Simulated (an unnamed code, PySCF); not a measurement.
# C5H3NOS: results and run times by method

C5H3NOS (SMILES N#Cc1ccc(S)o1) has 11 atoms, and is taken here as neutral and with spin multiplicity 1. A run at the CCSD(T)/def2-SVP level (131 basis functions) finished in 31 s in the unnamed code, on 2 threads of an Intel Xeon at 2.7 GHz.

Neighbour distances include: C–S 1.75 Å, C–O 1.36 to 1.39 Å, C–N 1.18 Å, C–C 1.39 to 1.42 Å. Single points, run with the unnamed code. Hardware for each run: 2 threads of an Intel Xeon at 2.7 GHz.
- MP2 (def2-TZVPP, 301 functions; 12 frozen orbitals): 20 s; energy −719.37420 hartree, correlation energy −1.36912 hartree
- CCSD(T) (def2-SVP, 131 functions; 12 frozen orbitals): 31 s; energy −718.69183 hartree, correlation energy −1.19226 hartree

No ratio is drawn from the two times, since the runs differ in settings.

Another geometry was used too. Neighbour distances include: C–S 1.74 Å, C–O 1.34 to 1.36 Å, C–N 1.15 Å, C–C 1.37 to 1.41 Å. NMR calculation, computed with PySCF 2.14.0 (with in-house routines). Settings: pcSseg-1 (158 functions); density fitting; PBE0. Result: mean C shielding 56.3 ppm, mean H shielding 25.64 ppm, HOMO–LUMO gap 5.32 eV.

Neighbour distances include: C–S 1.74 Å, C–O 1.34 to 1.36 Å, C–N 1.15 Å, C–C 1.37 to 1.41 Å. Single point, run with the unnamed code. Settings: def2-SVP (131 functions); no search from other starts. r²SCAN-D4 took 2.3 s on 2 threads of an Intel Xeon at 2.7 GHz. Result: energy −719.88929 hartree, HOMO–LUMO gap 3.79 eV.

The CCSD(T)/def2-SVP run was launched with `dft run input.yaml --threads 2 --pin off --max-ram 5220MiB --events-out events.jsonl --progress --plain --runs-dir runs`.

Times are wall-clock times, each measured once on a shared host, where other jobs can slow it. The times of the unnamed code are those of a development build of December 2026. Unless noted, its times include a search for a lower state from other starts. The results hold for the settings shown, and need not be converged.
